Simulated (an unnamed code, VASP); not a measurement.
# RbCaBr3: results and run times by method

The system is a crystal of composition RbCaBr3. A relaxation of cell and atoms at the r²SCAN+rVV10 level (10 atoms, 4×4×4 k mesh) took 2.0 min in the unnamed code, on 4 threads of an Arm Neoverse V1.

Starting cell: 10 atoms, space group R-3, edges of 8.626 Å, angles of 52.5°, 37.38 Å³ per atom. Relaxation of cell and atoms, computed with the unnamed code. Further output: fields on a grid. Settings: plane waves to 500 eV with PAW; a 4×4×4 k mesh; no spin polarisation. r²SCAN+rVV10 took 2.0 min on 4 threads of an Arm Neoverse V1. Result: relaxed volume 37.33 Å³/atom, gap 5.24 eV.

The cell is the same as at the start above. Single point with forces and stress, run with VASP 6.6.1. Settings: plane waves to 500 eV with PAW (Br, Ca_sv, Rb_sv); a 4×4×4 k mesh; no spin polarisation; PBEsol. Result: gap 4.60 eV, pressure 0.0 GPa, largest force 0.010 eV/Å.

The r²SCAN+rVV10 run was launched with `dft run input.yaml --threads 4 --pin off --max-ram 4608MiB --backend cpu --events-out ev --progress --plain --runs-dir out`.

Each time is the wall time of a single run on a host shared with other jobs, which makes it rough. The unnamed code was a development build of December 2026, and later builds may differ in speed. Gaps are read on the k mesh, which can miss the band edges. The results hold for the settings shown, and need not be converged.
